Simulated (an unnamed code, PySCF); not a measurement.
# The cost of calculations on SiNH7

SiNH7 has 9 atoms, and is taken here as neutral and with spin multiplicity 1. A run at the CCSD(T)/def2-TZVPP level (171 basis functions) finished in 7.5 s in the unnamed code, on 2 threads of an Intel Xeon 6975P-C (Granite Rapids).

Neighbour distances: Si–N 1.72 Å, Si–H 1.49 Å, N–H 1.01 Å, H–H 0.75 Å. No bond of normal length joins SiNH5 and H2, which come within 2.72 Å. The geometry need not be a minimum. Single points, run with the unnamed code. Each run used 2 threads of an Intel Xeon 6975P-C (Granite Rapids).

| Method | Basis | Energy (hartree) | Correlation energy (hartree) | HOMO–LUMO gap (eV) | Wall time | Notes |
| --- | --- | --- | --- | --- | --- | --- |
| LDA | def2-TZVPP (171 functions) | −346.78097 | – | – | 0.45 s |  |
| PBE-D4 | def2-TZVPP (171 functions) | −348.24245 | – | – | 0.70 s |  |
| B97M-V | def2-TZVPP (171 functions) | −348.39020 | – | – | 2.7 s |  |
| r²SCAN-D4 | def2-TZVPP (171 functions) | −348.41250 | – | – | 1.2 s |  |
| HF | STO-3G (21 functions) | −343.36296 | – | – | 0.05 s |  |
| B3LYP-D4 | def2-TZVPP (171 functions) | −348.51768 | – | – | 0.90 s |  |
| PBE0-D4 | def2-TZVPP (171 functions) | −348.28174 | – | 7.78 | 1.1 s |  |
| ωB97M-V | def2-TZVPP (171 functions) | −348.40682 | – | – | 2.5 s |  |
| PBE-QIDH | def2-TZVPP (171 functions) | −348.19062 | – | – | 1.5 s | 6 frozen orbitals |
| MP2 | def2-QZVPP (337 functions) | −347.90785 | −0.41184 | – | 5.5 s | 6 frozen orbitals |
| RPA@PBE | def2-TZVPP (171 functions) | −348.15813 | −0.70316 | – | 1.6 s | 6 frozen orbitals |
| CCSD(T) | def2-TZVPP (171 functions) | −347.91914 | −0.43601 | – | 7.5 s | 6 frozen orbitals |

At the same numerical settings on the same kind of machine, PBE-QIDH/def2-TZVPP took about 0.55 times as long as B97M-V/def2-TZVPP, RPA@PBE/def2-TZVPP about 0.57 times and CCSD(T)/def2-TZVPP about 2.8 times. A ratio under one can come from fewer iterations or a quieter host. No ratio to B97M-V/def2-TZVPP is drawn for B3LYP-D4/def2-TZVPP or MP2/def2-QZVPP, because of different settings or a very short run.

Another geometry was used too. Neighbour distances: Si–N 1.88 Å, Si–H 1.48 to 1.52 Å, N–H 1.01 to 1.19 Å. No bond of normal length joins SiNH6 and H, which come within 1.17 Å. The geometry comes from a search for a transition state. Single points, run with PySCF 2.14.0. Settings: def2-TZVPP (171 functions); density fitting. Hardware for each run: 2 threads of an Intel Xeon Platinum 8488C (Sapphire Rapids).

| Method | Energy (hartree) | Correlation energy (hartree) | HOMO–LUMO gap (eV) | Dipole (D) | Notes |
| --- | --- | --- | --- | --- | --- |
| PBE-D4 | −348.17757 | – | 4.60 | 3.18 |  |
| r²SCAN-D4 | −348.34146 | – | 5.41 | 3.28 |  |
| PBE0-D4 | −348.21200 | – | 6.55 | 3.25 |  |
| PBE-QIDH | −348.11444 | – | – | – | 6 frozen orbitals |
| MP2 | −347.78690 | −0.40299 | – | – | 6 frozen orbitals |
| CCSD(T) | −347.83919 | −0.45528 | – | – | 6 frozen orbitals |

MP2 gives 89 % of the correlation energy of CCSD(T).

The CCSD(T)/def2-TZVPP (unnamed code) run was launched with `dft run in.yaml --threads 2 --pin off --events-out ev --progress --plain --max-ram 4352MiB`.

Times are wall-clock times, each measured once on a shared host, where other jobs can slow it. The times of the unnamed code are those of a development build of December 2026. Unless noted, its times include a search for a lower state from other starts. The results hold for the settings shown, and need not be converged.
